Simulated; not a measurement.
# C5H6OS at 3 levels of theory: results, times and hardware

C5H6OS (SMILES Cc1ccsc1O) has 13 atoms, and is taken here as neutral and with spin multiplicity 1. A run at the CCSD(T)/def2-SVP level (132 basis functions) took 27 s, on 2 threads of an Arm Neoverse V2. Every run below took under a minute.

Neighbour distances include: C–S 1.74 to 1.75 Å, C–O 1.35 Å, C–C 1.37 to 1.50 Å, O–H 0.97 Å. Single points, run with an electronic-structure code. Each run used 2 threads of an Arm Neoverse V2.

| Method | Basis | Energy (hartree) | Correlation energy (hartree) | Wall time | Notes |
| --- | --- | --- | --- | --- | --- |
| MP2 | def2-TZVPP (312 functions) | −666.53482 | −1.22168 | 12 s | 11 frozen orbitals |
| CCSD(T) | def2-SVP (132 functions) | −665.93882 | −1.07093 | 27 s | 11 frozen orbitals |

No cost ratio is given, since the runs differ in settings.

Another geometry was used too. Neighbour distances include: C–S 1.73 Å, C–O 1.36 Å, C–C 1.35 to 1.50 Å, O–H 0.96 Å. Single point, computed with an electronic-structure code. Settings: def2-SVP (132 functions); no search from other starts. r²SCAN-D4 took 2.6 s on 2 threads of an Arm Neoverse V2. Result: energy −667.04048 hartree, HOMO–LUMO gap 4.47 eV.

The CCSD(T)/def2-SVP run was launched with `dft run input.yaml --threads 2 --pin off --max-ram 5220MiB --events-out events.jsonl --progress --plain --runs-dir runs`.

Times are wall-clock times, each measured once on a shared host, where other jobs can slow it. The times of the program are those of a development build of December 2026. Unless noted, its times include a search for a lower state from other starts. The results hold for the settings shown, and need not be converged.
